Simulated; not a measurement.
# AuCl3: results and run times by method

The system is a crystal of composition AuCl3. A run at the HSE06 level (4 atoms, 4×4×4 k mesh) took 27 s, on 2 threads of an Arm Neoverse V1. Every run below took under a minute.

Cell: 4 atoms, space group Pm-3m, edges of 4.958 Å, angles of 90°, 30.47 Å³ per atom. Single points with forces and stress, computed with an electronic-structure code. Settings: no spin polarisation. Each one ran with 2 threads of an Arm Neoverse V1.
- PBE (plane waves to 420 eV with PAW; 6×6×6 mesh): 1.9 s; no gap, pressure 0.0 GPa
- r²SCAN (plane waves to 500 eV with PAW; 6×6×6 mesh; also populations and fields on a grid): 7.8 s; no gap, pressure −1.4 GPa
- HSE06 (plane waves to 420 eV with PAW; 4×4×4 mesh; also populations and fields on a grid): 27 s; no gap, pressure −1.5 GPa

No ratio to PBE is drawn for r²SCAN or HSE06, since the runs differ in settings.

The HSE06 run was launched with `dft run input.yaml --threads 2 --pin off --max-ram 2662MiB --backend cpu --events-out ev --progress --plain --runs-dir out`.

Times are wall-clock times, each measured once on a shared host, where other jobs can slow it. The program was a development build of December 2026, and later builds may differ in speed. The results hold for the settings shown, and need not be converged.
